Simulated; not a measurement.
# The cost of calculations on Al47CN48

The system is a supercell of composition Al47CN48. A run at the HSE06 level (96 atoms, 1×1×1 shifted k mesh) took 43 s, on one NVIDIA GB300 GPU and 8 threads of an Arm Neoverse V2. Every run below took under a minute.

Cell: 96 atoms, edges of 9.341, 10.787 and 9.967 Å, angles of 90°, 10.46 Å³ per atom. Single points with forces, populations and analysis of states, computed with an electronic-structure code. Settings: a 1×1×1 shifted k mesh; spin-polarised; symmetry off.

| Method | Basis | Gap (eV) | Largest force (eV/Å) | Net moment (μB) | Wall time | Hardware |
| --- | --- | --- | --- | --- | --- | --- |
| PBE | PAW, 420 eV | 1.15 | 0.227 | 1.00 | 5.7 s | 1 × NVIDIA H100 + 4 threads, AMD EPYC 7R13 (Zen 3) |
| r²SCAN | PAW, 500 eV | 1.98 | 0.563 | 1.00 | 10 s | 1 × NVIDIA H100 + 4 threads, AMD EPYC 7R13 (Zen 3) |
| HSE06 | PAW, 420 eV | 2.51 | 0.278 | 1.00 | 43 s | 1 × NVIDIA GB300 + 8 threads, Arm Neoverse V2 |

No ratio to PBE is drawn for r²SCAN or HSE06, since the runs differ in hardware or settings. From PBE to HSE06 the gap goes from 1.15 to 2.51 eV.

The HSE06 run was launched with `dft run in.yaml --threads 8 --pin off --max-ram 118750MiB --runs-dir r --events-out ev --progress --plain --backend cuda --devices 0,`.

Times are wall-clock times, each measured once on a host shared with other jobs, which makes it rough. Other jobs may have used the GPU too. The times of the program are those of a development build of December 2026. With spin, its times can include a search for a lower state. Gaps lie between the cell's highest filled and lowest empty level on the k mesh. The results hold for the settings shown, and need not be converged.
